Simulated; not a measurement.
# What PBE and MP2 cost for GaNH2ClF

GaNH2ClF has 6 atoms, and is taken here with a charge of −1 and with spin multiplicity 2. A run at the MP2/def2-SVP level (88 basis functions) needed 1.8 s, on 1 thread of an Arm Neoverse V2. Every run below took under ten seconds.

Neighbour distances: Ga–Cl 2.30 Å, Ga–F 1.81 Å, Ga–N 1.92 Å, N–H 1.02 Å. Single points, computed with an electronic-structure code. Settings: def2-SVP (88 functions); unrestricted. Each one ran with 1 thread of an Arm Neoverse V2.

| Method | Energy (hartree) | Correlation energy (hartree) | Wall time | Notes |
| --- | --- | --- | --- | --- |
| PBE | −2539.83715 | – | 2.8 s |  |
| HF | −2537.42023 | – | 1.6 s |  |
| B3LYP | −2540.54275 | – | 5.1 s |  |
| MP2 | −2538.11731 | −0.69707 | 1.8 s | 16 frozen orbitals |

No ratio to PBE is drawn for B3LYP or MP2, because of searches for a lower state.

The MP2 run was launched with `dft run in.yaml --threads 1 --pin off --max-ram 3480MiB --events-out events.jsonl --progress --plain --runs-dir runs`.

Times are wall-clock times, each measured once on a shared host, where other jobs can slow it. The program was a development build of December 2026, and later builds may differ in speed. Unless noted, its times include a search for a lower state from other starts. The results hold for the settings shown, and need not be converged.
